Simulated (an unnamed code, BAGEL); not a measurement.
# C2H3ClFN: results and run times by method

C2H3ClFN (SMILES CN=C(F)Cl) has 8 atoms, and is taken here as neutral and with spin multiplicity 3, which need not be its ground state. A run at the CCSD/6-311G level (82 basis functions) finished in 4.7 min in the unnamed code, on 1 thread of an Arm Neoverse N1.

Neighbour distances: C–Cl 1.71 Å, C–F 1.34 Å, C–N 1.23 to 1.44 Å, C–H 1.09 Å. Single point with forces, run with the unnamed code. Settings: 6-311G (82 functions); restricted open-shell; density fitting. CCSD (9 frozen orbitals) took 4.7 min on 1 thread of an Arm Neoverse N1. Result: energy −691.09573 hartree, correlation energy −0.48233 hartree.

The geometry is the same as above. Single point, run with BAGEL 1.2.2. Settings: def2-SVP (89 functions); unrestricted; density fitting with qzvpp-jkfit. HF took 5.1 s on 1 thread of an Arm Neoverse V2. Result: energy −690.34868 hartree, dipole 2.50 D.

The CCSD/6-311G run was launched with `dft run job.yaml --threads 1 --pin off --max-ram 2610MiB --events-out events.jsonl --progress --plain --runs-dir runs`.

Times are wall-clock times, each measured once on a host shared with other jobs, which makes it rough. The unnamed code was a development build of December 2026, and later builds may differ in speed. Unless noted, its times include a search for a lower state from other starts. The results hold for the settings shown, and need not be converged.
